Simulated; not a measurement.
The cost of calculations on Li6Si

Li6Si has 7 atoms, and is taken here with a charge of −1 and with spin multiplicity 2. A run at the CCSD(T)/def2-TZVPD level (145 basis functions) took 52 s, on 4 threads of an Arm Neoverse V2, building on an earlier run. Every run below took under a minute.

Neighbour distances: Li–Si 2.35 to 2.47 Å, Li–Li 2.79 to 3.12 Å. Single points, run with an electronic-structure code. Settings: def2-TZVPD (145 functions); unrestricted. Hardware for each run: 4 threads of an Arm Neoverse V2.

Method     Energy (hartree)  Correlation energy (hartree)  Wall time  Notes
PBE-D4     −334.38043        –                             5.5 s      no search from other starts; started from an earlier run
r²SCAN-D4  −334.59765        –                             16 s       no search from other starts; started from an earlier run
PBE0-D4    −334.42361        –                             14 s
CCSD(T)    −334.08978        −0.45999                      52 s       5 frozen orbitals; no search from other starts; started from an earlier run

No ratio to PBE-D4 is drawn for r²SCAN-D4, PBE0-D4 or CCSD(T), because of different settings or a start from an earlier run. The highest filled level lies above zero in at least one run, where the extra charge is then held only by the finite basis. ⟨S²⟩ of the unrestricted determinant reaches 1.71, against 0.75 for a pure spin state. The T1 diagnostic reaches 0.097, so coupled cluster is less dependable here than usual.

The CCSD(T) run was launched with:
    dft run in.yaml --threads 4 --pin off --events-out ev --progress --plain --max-ram 3916MiB

Each time is the wall time of a single run on a host shared with other jobs, which makes it rough. The program was a development build of December 2026, and later builds may differ in speed. Unless noted, its times include a search for a lower state from other starts. Results belong to these settings; their convergence is not shown here.
